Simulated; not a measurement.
The cost of calculations on MgHfO3

The system is a crystal of composition MgHfO3. A run at the r²SCAN level (10 atoms, 6×6×6 k mesh) finished in 64 s, on 1 thread of an Intel Xeon Platinum 8259CL (Cascade Lake). Every run below took under five minutes.

Starting cell: 10 atoms, space group C2/m, edges of 5.083, 5.083 and 6.337 Å, angles of 97.6°, 97.6° and 120°, 13.67 Å³ per atom. Relaxation of cell and atoms, computed with an electronic-structure code. Settings: plane waves to 420 eV with PAW; a 3×3×2 k mesh; no spin polarisation. PBE took 97 s on 1 thread of an Intel Xeon Platinum 8259CL (Cascade Lake). Result: relaxed volume 13.12 Å³/atom, gap 2.52 eV.

Another cell: 10 atoms, space group C2/m, edges of 5.625, 5.625 and 5.099 Å, angles of 96.7°, 96.7° and 125.6°, 12.70 Å³ per atom. Single point with forces and stress, run with an electronic-structure code. Settings: plane waves to 500 eV with PAW; a 6×6×6 k mesh; no spin polarisation. r²SCAN took 64 s on 1 thread of an Intel Xeon Platinum 8259CL (Cascade Lake). Result: gap 4.70 eV, pressure −4.5 GPa, largest force 0.199 eV/Å.

The r²SCAN run was launched with:
    dft run input.yaml --threads 1 --pin off --max-ram 2560MiB --backend cpu --events-out ev --progress --plain --runs-dir out

Times are wall-clock times, each measured once on a shared host, where other jobs can slow it. The program was a development build of December 2026, and later builds may differ in speed. Gaps are read on the k mesh, which can miss the band edges. The results hold for the settings shown, and need not be converged.
